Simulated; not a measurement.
# ZrH4 at 12 levels of theory: results, times and hardware

ZrH4 has 5 atoms, and is taken here with a charge of +1 and with spin multiplicity 2. A run at the CCSDT(Q)/def2-TZVPP level (112 basis functions) took 39 s, on one NVIDIA H100 GPU and 2 threads of an AMD EPYC 7R13 (Zen 3).

Neighbour distances: Zr–H 1.94 Å. Single points, run with an electronic-structure code. Settings: unrestricted; core potential.

| Method | Basis | Energy (hartree) | Correlation energy (hartree) | Wall time | Hardware | Notes |
| --- | --- | --- | --- | --- | --- | --- |
| LDA | def2-TZVPP (112 functions) | −48.84738 | – | 7.0 s | 1 × NVIDIA H100 + 2 threads, AMD EPYC 7R13 (Zen 3) |  |
| PBE | def2-TZVPP (112 functions) | −49.02500 | – | 13 s | 1 × NVIDIA H100 + 2 threads, AMD EPYC 7R13 (Zen 3) |  |
| r²SCAN | def2-TZVPP (112 functions) | −49.04342 | – | 21 s | 1 × NVIDIA H100 + 2 threads, AMD EPYC 7R13 (Zen 3) |  |
| HF | def2-TZVPP (112 functions) | −48.46772 | – | 8.5 s | 1 thread, AMD EPYC 7R13 (Zen 3) |  |
| B3LYP | def2-TZVPP (112 functions) | −49.05071 | – | 6.5 s | 1 × NVIDIA H100 + 2 threads, AMD EPYC 7R13 (Zen 3) |  |
| PBE0 | def2-TZVPP (112 functions) | −49.00781 | – | 4.1 s | 1 × NVIDIA H100 + 2 threads, AMD EPYC 7R13 (Zen 3) |  |
| ωB97M-V | def2-TZVPP (112 functions) | −48.91720 | – | 12 s | 1 × NVIDIA H100 + 2 threads, AMD EPYC 7R13 (Zen 3) |  |
| B2PLYP | def2-TZVPP (112 functions) | −48.85587 | – | 10 s | 1 × NVIDIA H100 + 2 threads, AMD EPYC 7R13 (Zen 3) | 4 frozen orbitals |
| MP2 | def2-SVP (51 functions) | −48.54160 | −0.09395 | 4.5 s | 1 thread, Arm Neoverse V1 | 4 frozen orbitals; scalar-relativistic |
| RPA@PBE | def2-TZVPP (112 functions) | −48.72659 | −0.27941 | 12 s | 1 × NVIDIA H100 + 2 threads, AMD EPYC 7R13 (Zen 3) | 4 frozen orbitals |
| CCSD(T) | def2-TZVPP (112 functions) | −48.61290 | −0.14518 | 25 s | 1 × NVIDIA H100 + 2 threads, AMD EPYC 7R13 (Zen 3) | 4 frozen orbitals |
| CCSDT(Q) | def2-TZVPP (112 functions) | −48.61483 | −0.14711 | 39 s | 1 × NVIDIA H100 + 2 threads, AMD EPYC 7R13 (Zen 3) | 4 frozen orbitals |

No ratio to PBE/def2-TZVPP is drawn for the higher levels, because of different hardware or settings or searches for a lower state. ⟨S²⟩ of the unrestricted determinant reaches 1.34, against 0.75 for a pure spin state. CCSDT(Q)/def2-TZVPP lies 1.93 millihartree below CCSD(T)/def2-TZVPP. The T1 diagnostic reaches 0.092, so coupled cluster is less dependable here than usual.

The CCSDT(Q)/def2-TZVPP run was launched with `dft run in.yaml --threads 2 --pin off --events-out ev --progress --plain --max-ram 24576MiB --backend cuda --devices 0, --max-vram 18GiB`.

Each time is the wall time of a single run on a host shared with other jobs, which makes it rough. Other jobs may have used the GPU too. The times of the program are those of a development build of December 2026. Unless noted, its times include a search for a lower state from other starts. The results hold for the settings shown, and need not be converged.
